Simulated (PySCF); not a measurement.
# Timings for H7O3: CAM-B3LYP and PBE0

H7O3 (SMILES O.O.[OH3+]) has 10 atoms, and is taken here with a charge of +1 and with spin multiplicity 1. An NMR calculation at the PBE0/pcSseg-2 level (206 basis functions) took 13 s in PySCF, on 1 thread of an Arm Neoverse V1.

Neighbour distances: O–H 0.96 to 1.04 Å. No bond of normal length joins H3O, H2O and H2O, which come within 1.42 Å. TDDFT calculation with polarisability, run with PySCF 2.14.0 (with in-house routines). Settings: def2-SVPD (125 functions); density fitting. CAM-B3LYP (6 singlets and 2 triplets) took 7.7 s on 1 thread of an Arm Neoverse V1. Result: lowest singlet excitation 9.07 eV, HOMO–LUMO gap 12.86 eV.

The geometry is the same as above. NMR calculation with field gradients, computed with PySCF 2.14.0 (with in-house routines). Settings: pcSseg-2 (206 functions); density fitting. PBE0 took 13 s on 1 thread of an Arm Neoverse V1. Result: mean H shielding 24.01 ppm, HOMO–LUMO gap 10.49 eV.

Each time is the wall time of a single run on a shared host, where other jobs can slow it. The results hold for the settings shown, and need not be converged.
